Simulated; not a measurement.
# The cost of calculations on CH5BClLiSi

CH5BClLiSi has 10 atoms, and is taken here as neutral and with spin multiplicity 1. A run at the r²SCAN-D4/def2-SVP level (98 basis functions) needed 1.8 s, on 2 threads of an Arm Neoverse V2. Every run below took under ten seconds.

Neighbour distances include: B–Cl 1.89 Å, Si–C 1.95 Å, Li–Cl 2.13 Å, B–Si 1.93 Å. Single points, computed with an electronic-structure code. Each one ran with 2 threads of an Arm Neoverse V2.

| Method | Basis | Energy (hartree) | Wall time | Notes |
| --- | --- | --- | --- | --- |
| r²SCAN-D4 | def2-SVP (98 functions) | −822.83006 | 1.8 s | no search from other starts |
| HF | STO-3G (38 functions) | −812.23771 | 0.14 s |  |

No ratio is drawn from the two times, since the runs differ in settings.

The r²SCAN-D4/def2-SVP run was launched with `dft run input.yaml --threads 2 --pin off --max-ram 4350MiB --events-out events.jsonl --progress --plain --runs-dir runs`.

Each time is the wall time of a single run on a shared host, where other jobs can slow it. The program was a development build of December 2026, and later builds may differ in speed. Unless noted, its times include a search for a lower state from other starts. The results hold for the settings shown, and need not be converged.
